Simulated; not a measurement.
How long does HSE06 take for Mo31S64?

The system is a supercell of composition Mo31S64 with a charge of −2 per cell. A run at the HSE06 level (95 atoms, 1×1×1 shifted k mesh) needed 36 s, on one NVIDIA H100 GPU and 4 threads of an AMD EPYC 7R13 (Zen 3), building on an earlier run.

Cell: 95 atoms, edges of 12.489, 12.489 and 12.083 Å, angles of 90°, 90° and 120°, 17.18 Å³ per atom. Single points with forces, run with an electronic-structure code. Settings: no spin polarisation. Each run used one NVIDIA H100 GPU and 4 threads of an AMD EPYC 7R13 (Zen 3).

Method  Basis                         k mesh         Gap (eV)  Largest force (eV/Å)  Wall time  Notes
PBE     PAW (an earlier set), 420 eV  2×2×2 shifted  0.22      0.180                 15 s       started from an earlier run; also populations and analysis of states
r²SCAN  PAW (an earlier set), 500 eV  1×1×1 shifted  0.32      0.231                 3.5 s
HSE06   PAW (an earlier set), 420 eV  1×1×1 shifted  0.63      0.596                 36 s       started from an earlier run; also populations and analysis of states

No ratio to PBE is drawn for r²SCAN or HSE06, since the runs differ in settings.

Times are wall-clock times, each measured once on a host shared with other jobs, which makes it rough. Other jobs may have used the GPU too. The times of the program are those of a development build of December 2026. Gaps lie between the cell's highest filled and lowest empty level on the k mesh. Results belong to these settings; their convergence is not shown here.
